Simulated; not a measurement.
The cost of calculations on CH8AlSi2

CH8AlSi2 (SMILES [AlH2][CH2][SiH+][SiH3]) has 12 atoms, and is taken here with a charge of +1 and with spin multiplicity 1. A run at the r²SCAN-D4/def2-SVP level (108 basis functions) finished in 2.2 s, on 2 threads of an Intel Xeon Platinum 8259CL (Cascade Lake). Every run below took under ten seconds.

Neighbour distances include: Si–Si 2.37 Å, Si–C 1.87 Å, Al–C 2.05 Å, Si–H 1.46 to 1.47 Å. Single points, computed with an electronic-structure code. Each run used 2 threads of an Intel Xeon Platinum 8259CL (Cascade Lake).

Method     Basis                     Energy (hartree)  HOMO–LUMO gap (eV)  Wall time  Notes
r²SCAN-D4  def2-SVP (108 functions)  −863.61906        2.79                2.2 s      no search from other starts
HF         STO-3G (40 functions)     −852.12639        –                   0.30 s

No cost ratio is given, since the runs differ in settings.

The r²SCAN-D4/def2-SVP run was launched with:
    dft run input.yaml --threads 2 --pin off --max-ram 4350MiB --events-out events.jsonl --progress --plain --runs-dir runs

Each time is the wall time of a single run on a shared host, where other jobs can slow it. The times of the program are those of a development build of December 2026. Unless noted, its times include a search for a lower state from other starts. The results hold for the settings shown, and need not be converged.
